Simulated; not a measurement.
# What PBEsol and r²SCAN cost for Cs2MgH4

The system is a crystal of composition Cs2MgH4. A relaxation of cell and atoms at the r²SCAN+rVV10 level (7 atoms, 4×4×6 k mesh) took 31 s, on 4 threads of an Arm Neoverse V1. Every run below took under five minutes.

Starting cell: 7 atoms, space group P4/mmm, edges of 6.767, 6.767 and 3.846 Å, angles of 90°, 25.16 Å³ per atom. Relaxation of cell and atoms, run with an electronic-structure code. Settings: plane waves to 500 eV with PAW; a 4×4×6 k mesh; no spin polarisation. r²SCAN+rVV10 took 31 s on 4 threads of an Arm Neoverse V1. Result: relaxed volume 26.00 Å³/atom, gap 1.23 eV.

Starting cell: 7 atoms, space group P1, edges of 6.743, 6.848 and 3.834 Å, angles of 89.7°, 89.2° and 90.1°, 25.29 Å³ per atom. Relaxation of cell and atoms, computed with an electronic-structure code. Settings: plane waves to 420 eV with PAW; a 4×4×4 k mesh; no spin polarisation. PBEsol took 71 s on 4 threads of an Arm Neoverse V1. Result: relaxed volume 29.31 Å³/atom, gap 2.37 eV.

The r²SCAN+rVV10 run was launched with `dft run input.yaml --threads 4 --pin off --max-ram 4608MiB --backend cpu --events-out ev --progress --plain --runs-dir out`.

Each time is the wall time of a single run on a shared host, where other jobs can slow it. The times of the program are those of a development build of December 2026. Gaps are read on the k mesh, which can miss the band edges. Results belong to these settings; their convergence is not shown here.
